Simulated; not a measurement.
# HfAl: results and run times by method

The system is a crystal of composition HfAl. A relaxation of cell and atoms at the r²SCAN level (2 atoms, 12×12×12 k mesh) finished in 23 s, on 1 thread of an AMD EPYC 9R45 (Zen 5). Every run below took under a minute.

Starting cell: 2 atoms, space group F-43m, edges of 4.419 Å, angles of 60°, 30.51 Å³ per atom. Relaxation of cell and atoms, run with an electronic-structure code. Settings: plane waves to 500 eV with PAW; a 12×12×12 k mesh; no spin polarisation. r²SCAN took 23 s on 1 thread of an AMD EPYC 9R45 (Zen 5). Result: relaxed volume 30.91 Å³/atom, no gap.

Starting cell: 2 atoms, space group F-43m, edges of 3.826 Å, angles of 60°, 19.80 Å³ per atom. Relaxation of cell and atoms, computed with an electronic-structure code. Settings: plane waves to 420 eV with PAW; a 6×6×6 k mesh; no spin polarisation. PBE took 19 s on 1 thread of an Intel Xeon 6975P-C (Granite Rapids). Result: relaxed volume 30.66 Å³/atom, no gap.

The r²SCAN run was launched with `dft run input.yaml --threads 1 --pin off --max-ram 2560MiB --backend cpu --events-out ev --progress --plain --runs-dir out`.

Each time is the wall time of a single run on a shared host, where other jobs can slow it. The program was a development build of December 2026, and later builds may differ in speed. Results belong to these settings; their convergence is not shown here.
